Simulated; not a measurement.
# What LC-ωPBE and PBE0 cost for TaCl4F

TaCl4F has 6 atoms, and is taken here with a charge of −1 and with spin multiplicity 2. A run at the PBE0/def2-SVPD level (166 basis functions) took 14 s, on 2 threads of an Intel Xeon 6975P-C (Granite Rapids).

Neighbour distances: Ta–Cl 2.28 to 2.33 Å, Ta–F 1.88 Å. Single point, computed with an electronic-structure code. Settings: def2-SVPD (166 functions); unrestricted; no search from other starts; core potential. PBE0 took 14 s on 2 threads of an Intel Xeon 6975P-C (Granite Rapids). Result: energy −1996.70799 hartree.

Another geometry was used too. Neighbour distances: Ta–Cl 1.58 to 2.51 Å, Ta–F 2.24 Å. The geometry need not be a minimum. Single point with forces, run with an electronic-structure code. Settings: def2-SVP (118 functions); unrestricted; core potential. LC-ωPBE took 12 s on 4 threads of an Arm Neoverse V2. Result: energy −1996.23276 hartree.

The PBE0/def2-SVPD run was launched with `dft run input.yaml --threads 2 --pin off --max-ram 5220MiB --events-out events.jsonl --progress --plain --runs-dir runs`.

Each time is the wall time of a single run on a shared host, where other jobs can slow it. The times of the program are those of a development build of December 2026. Unless noted, its times include a search for a lower state from other starts. Results belong to these settings; their convergence is not shown here.
